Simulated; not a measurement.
# How long does PBE0 take for C3H4Cl?

C3H4Cl (SMILES [CH2-]C=CCl) has 8 atoms, and is taken here with a charge of −1 and with spin multiplicity 3, which need not be its ground state. A run at the PBE0/def2-TZVPD level (193 basis functions) finished in 52 s, on 2 threads of an Intel Xeon at 2.5 GHz (Skylake/Cascade Lake). Every run below took under a minute.

Neighbour distances: C–Cl 1.83 Å, C–C 1.38 to 1.40 Å, C–H 1.09 to 1.11 Å. Single point, computed with an electronic-structure code. Settings: def2-TZVPD (193 functions); unrestricted. PBE0 took 52 s on 2 threads of an Intel Xeon at 2.5 GHz (Skylake/Cascade Lake). Result: energy −576.56919 hartree.

Another geometry was used too. Neighbour distances: C–Cl 1.80 Å, C–C 1.36 to 1.40 Å, C–H 1.08 to 1.10 Å. Single point, run with an electronic-structure code. Settings: def2-SVPD (119 functions); unrestricted; no search from other starts. r²SCAN-D4 took 10 s on 2 threads of an Intel Xeon at 2.5 GHz (Skylake/Cascade Lake). Result: energy −576.47355 hartree.

The PBE0/def2-TZVPD run was launched with `dft run input.yaml --threads 2 --pin off --max-ram 4350MiB --events-out events.jsonl --progress --plain --runs-dir runs`.

Times are wall-clock times, each measured once on a shared host, where other jobs can slow it. The times of the program are those of a development build of December 2026. Unless noted, its times include a search for a lower state from other starts. Results belong to these settings; their convergence is not shown here.
